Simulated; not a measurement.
# How long does r²SCAN take for C2H5KOSn?

C2H5KOSn has 10 atoms, and is taken here as neutral and with spin multiplicity 1. A run at the r²SCAN-D4/def2-SVP level (117 basis functions) finished in 3.6 s, on 2 threads of an Arm Neoverse V1. Every run below took under ten seconds.

Neighbour distances include: K–Sn 3.15 Å, Sn–O 2.19 Å, Sn–C 2.27 Å, K–O 2.38 Å. Single points, computed with an electronic-structure code. Hardware for each run: 2 threads of an Arm Neoverse V1.

| Method | Basis | Energy (hartree) | Wall time | Notes |
| --- | --- | --- | --- | --- |
| r²SCAN-D4 | def2-SVP (117 functions) | −968.43175 | 3.6 s | no search from other starts; core potential |
| HF | STO-3G (60 functions) | −6707.86939 | 0.63 s |  |

No ratio is drawn from the two times, since the runs differ in settings.

The r²SCAN-D4/def2-SVP run was launched with `dft run input.yaml --threads 2 --pin off --max-ram 4350MiB --events-out events.jsonl --progress --plain --runs-dir runs`.

Times are wall-clock times, each measured once on a shared host, where other jobs can slow it. The program was a development build of December 2026, and later builds may differ in speed. Unless noted, its times include a search for a lower state from other starts. The results hold for the settings shown, and need not be converged.
